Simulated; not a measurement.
C3H6FNSi: results and run times by method

C3H6FNSi (SMILES C=NC(F)=C[SiH3]) has 12 atoms, and is taken here as neutral and with spin multiplicity 1. A run at the CCSD(T)/def2-TZVPP level (281 basis functions) needed 5.1 min, on 4 threads of an Arm Neoverse V1. Every run below took under ten minutes.

Neighbour distances include: Si–C 1.86 Å, C–F 1.35 Å, C–N 1.27 to 1.37 Å, C–C 1.33 Å. Single points, computed with an electronic-structure code. Each one ran with 4 threads of an Arm Neoverse V1.

Method     Basis                       Energy (hartree)  Correlation energy (hartree)  HOMO–LUMO gap (eV)  Dipole (D)  Wall time  Notes
PBE-D4     def2-TZVPP (281 functions)  −561.62997        –                             3.58                1.17        2.9 s      also forces
r²SCAN-D4  def2-TZVPP (281 functions)  −561.91924        –                             3.89                1.30        5.5 s      also forces
B3LYP-D4   def2-TZVPP (281 functions)  −562.12907        –                             5.13                1.29        6.0 s      also forces
PBE0-D4    def2-TZVPP (281 functions)  −561.66666        –                             5.54                –           3.6 s
ωB97X-V    def2-TZVPP (281 functions)  −561.95188        –                             9.87                –           9.0 s
B2PLYP     def2-TZVPP (281 functions)  −561.76330        –                             –                   –           8.0 s      10 frozen orbitals
MP2        def2-QZVPP (535 functions)  −561.13276        −1.12092                      –                   –           32 s       10 frozen orbitals
CCSD(T)    def2-TZVPP (281 functions)  −561.12342        −1.13231                      –                   –           5.1 min    10 frozen orbitals

On like hardware and at like settings, r²SCAN-D4/def2-TZVPP took about 1.9 times as long as PBE-D4/def2-TZVPP, and B3LYP-D4/def2-TZVPP about 2.1 times. No ratio to PBE-D4/def2-TZVPP is drawn for the other higher levels, since the runs differ in settings.

The CCSD(T)/def2-TZVPP run was launched with:
    dft run in.yaml --threads 4 --pin off --events-out ev --progress --plain --max-ram 10444MiB

Each time is the wall time of a single run on a shared host, where other jobs can slow it. The program was a development build of December 2026, and later builds may differ in speed. Unless noted, its times include a search for a lower state from other starts. The results hold for the settings shown, and need not be converged.
